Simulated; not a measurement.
# How long does PBE0 take for InSiH7O4?

InSiH7O4 has 13 atoms, and is taken here with a charge of +1 and with spin multiplicity 2. A run at the PBE0-D3(BJ)/def2-mTZVPP level (194 basis functions) finished in 23 s, on 4 threads of an Intel Xeon at 2.7 GHz.

Neighbour distances: In–O 1.98 to 2.18 Å, Si–O 1.75 to 2.04 Å, Si–H 1.48 to 1.52 Å, O–H 0.96 Å. Single points with forces, run with an electronic-structure code. Settings: unrestricted; core potential. Hardware for each run: 4 threads of an Intel Xeon at 2.7 GHz.
- PBE0-D3(BJ) (def2-mTZVPP, 194 functions): 23 s; energy −784.16085 hartree
- r²SCAN50 (def2-mTZVP, 175 functions): 11 s; energy −784.29329 hartree

No cost ratio is given, since the runs differ in settings.

The PBE0-D3(BJ)/def2-mTZVPP run was launched with `dft run in.yaml --threads 4 --pin off --events-out ev --progress --plain --max-ram 11315MiB`.

Times are wall-clock times, each measured once on a host shared with other jobs, which makes it rough. The program was a development build of December 2026, and later builds may differ in speed. Unless noted, its times include a search for a lower state from other starts. The results hold for the settings shown, and need not be converged.
